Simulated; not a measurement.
# CH2AlFO: results and run times by method

CH2AlFO has 6 atoms, and is taken here with a charge of −1 and with spin multiplicity 2. A run at the ωB97/aug-cc-pVTZ level (234 basis functions) needed 40 s, on 2 threads of an Arm Neoverse V2.

Neighbour distances include: Al–F 1.63 Å, Al–O 1.69 Å, Al–C 1.87 Å, C–O 1.51 Å. Single points with forces, run with an electronic-structure code. Settings: restricted open-shell. Hardware for each run: 2 threads of an Arm Neoverse V2.

| Method | Basis | Energy (hartree) | Wall time |
| --- | --- | --- | --- |
| LDA | aug-cc-pVDZ (114 functions) | −454.28765 | 7.5 s |
| ωB97 | aug-cc-pVTZ (234 functions) | −456.89298 | 40 s |

No ratio is drawn from the two times, since the runs differ in settings.

The ωB97/aug-cc-pVTZ run was launched with `dft run in.yaml --threads 2 --pin off --events-out ev --progress --plain --max-ram 4352MiB`.

Each time is the wall time of a single run on a host shared with other jobs, which makes it rough. The times of the program are those of a development build of December 2026. Unless noted, its times include a search for a lower state from other starts. The results hold for the settings shown, and need not be converged.
